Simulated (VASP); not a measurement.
# Be: results and run times by method

The system is a crystal of composition Be. A relaxation of cell and atoms at the r²SCAN level (4 atoms, 11×7×7 k mesh) took 11 min in VASP, with 1 MPI rank on an Intel Xeon Platinum 8488C (Sapphire Rapids).

Starting cell: 4 atoms, space group P2_12_12, edges of 2.168, 3.755 and 3.416 Å, angles of 90°, 6.95 Å³ per atom. Relaxations of cell and atoms, computed with VASP 6.6.1. Settings: no spin polarisation.

| Method | Basis | k mesh | Relaxed volume (Å³/atom) | Gap (eV) | Wall time | Hardware |
| --- | --- | --- | --- | --- | --- | --- |
| PBE | PAW (Be), 520 eV | 16×9×10 | 7.83 | none | 2.0 min | 2 MPI ranks, Intel Xeon 6975P-C (Granite Rapids) |
| r²SCAN | PAW (Be), 600 eV | 11×7×7 | 7.88 | none | 11 min | 1 MPI rank, Intel Xeon Platinum 8488C (Sapphire Rapids) |

No ratio is drawn from the two times, since the runs differ in hardware and settings. The time of r²SCAN includes a first step with PBE, which took 14 s.

Each step of the r²SCAN run was launched with `mpirun -np 1 vasp_std > vasp.out`.

Times are wall-clock times, each measured once on a shared host, where other jobs can slow it. The results hold for the settings shown, and need not be converged.
